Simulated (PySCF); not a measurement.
# PbS at 4 levels of theory: results, times and hardware

PbS has 2 atoms, and is taken here with a charge of +2 and with spin multiplicity 1. A run at the CAM-B3LYP level (44 basis functions) needed 0.90 s in PySCF, on 2 threads of an Arm Neoverse V2, building on an earlier run.

Neighbour distances: Pb–S 2.93 Å. Single points with forces, run with PySCF 2.14.0. Settings: Pb def2-SVP with ECP60, S def2-SVP (44 functions); density fitting; started from an earlier run. Hardware for each run: 2 threads of an Arm Neoverse V2.
- BLYP: 5.6 s; energy −590.05948 hartree
- M06-L: 7.2 s; energy −590.19575 hartree
- HF: 0.30 s; energy −588.44810 hartree, HOMO–LUMO gap 8.98 eV
- CAM-B3LYP: 0.90 s; energy −590.03810 hartree, HOMO–LUMO gap 4.25 eV

No ratio to BLYP is drawn for M06-L or CAM-B3LYP, because of a start from an earlier run.

The CAM-B3LYP run was launched with `OMP_NUM_THREADS=2 python run.py`.

Times are wall-clock times, each measured once on a host shared with other jobs, which makes it rough. Results belong to these settings; their convergence is not shown here.
